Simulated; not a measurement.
# Timings for CH6B2O2: r²SCAN, CCSD(T) and more

CH6B2O2 (SMILES CBOBO) has 11 atoms, and is taken here as neutral and with spin multiplicity 1. A run at the CCSD(T)/def2-SVP level (100 basis functions) finished in 7.5 s, on 2 threads of an Arm Neoverse V2.

Neighbour distances include: B–O 1.36 to 1.39 Å, B–C 1.57 Å, O–H 0.98 Å, C–H 1.11 Å. Single points, run with an electronic-structure code. Hardware for each run: 2 threads of an Arm Neoverse V2.

| Method | Basis | Energy (hartree) | Correlation energy (hartree) | HOMO–LUMO gap (eV) | Dipole (D) | Wall time | Notes |
| --- | --- | --- | --- | --- | --- | --- | --- |
| PBE0 | def2-TZVPD (245 functions) | −241.82142 | – | 8.10 | 1.46 | 6.9 s | also forces |
| MP2 | def2-TZVPP (239 functions) | −241.56104 | −0.84667 | – | – | 4.2 s | 5 frozen orbitals |
| CCSD(T) | def2-SVP (100 functions) | −241.17310 | −0.74028 | – | – | 7.5 s | 5 frozen orbitals |

No ratio to PBE0/def2-TZVPD is drawn for MP2/def2-TZVPP or CCSD(T)/def2-SVP, since the runs differ in settings.

Another geometry was used too. Neighbour distances include: B–O 1.31 to 1.36 Å, B–C 1.59 Å, O–H 0.96 Å, C–H 1.09 Å. Single point, run with an electronic-structure code. Settings: def2-SVP (100 functions); no search from other starts. r²SCAN-D4 took 1.4 s on 2 threads of an Arm Neoverse V2. Result: energy −241.68458 hartree.

The CCSD(T)/def2-SVP run was launched with `dft run input.yaml --threads 2 --pin off --max-ram 4350MiB --events-out events.jsonl --progress --plain --runs-dir runs`.

Each time is the wall time of a single run on a host shared with other jobs, which makes it rough. The program was a development build of December 2026, and later builds may differ in speed. Unless noted, its times include a search for a lower state from other starts. The results hold for the settings shown, and need not be converged.
